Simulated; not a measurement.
# The cost of calculations on Mo16F

The system is a slab of composition Mo16F. A run at the r²SCAN level (17 atoms, 5×6×1 k mesh) needed 3.5 min, on 4 threads of an AMD EPYC (Zen 3).

Cell: 17 atoms, edges of 6.300, 5.456 and 23.182 Å, angles of 90°, 90° and 54.7°. Single points with forces, computed with an electronic-structure code. Settings: a 5×6×1 k mesh; no spin polarisation.

| Method | Basis | Gap (eV) | Largest force (eV/Å) | Wall time | Hardware |
| --- | --- | --- | --- | --- | --- |
| PBE | PAW, 420 eV | none | 0.867 | 3.0 s | 1 × NVIDIA H100 + 2 threads, AMD EPYC 7R13 (Zen 3) |
| revPBE-D3(BJ) | PAW, 420 eV | none | 0.811 | 4.0 s | 1 × NVIDIA H100 + 2 threads, AMD EPYC 7R13 (Zen 3) |
| r²SCAN | PAW, 500 eV | none | 0.930 | 3.5 min | 4 threads, AMD EPYC (Zen 3) |
| r²SCAN | PAW, 500 eV | none | 0.930 | 4.2 s | 1 × NVIDIA H100 + 2 threads, AMD EPYC 7R13 (Zen 3) |

No ratio to PBE is drawn for r²SCAN (CPU) or r²SCAN (GPU), since the runs differ in hardware or settings. The forces show that the atoms are well away from equilibrium.

The r²SCAN (CPU) run was launched with `dft run input.yaml --threads 4 --pin off --max-ram 8192MiB --backend cpu --events-out ev --progress --plain --runs-dir out`.

Each time is the wall time of a single run on a shared host, where other jobs can slow it. Other jobs may have used the GPU too. The times of the program are those of a development build of December 2026. Results belong to these settings; their convergence is not shown here.
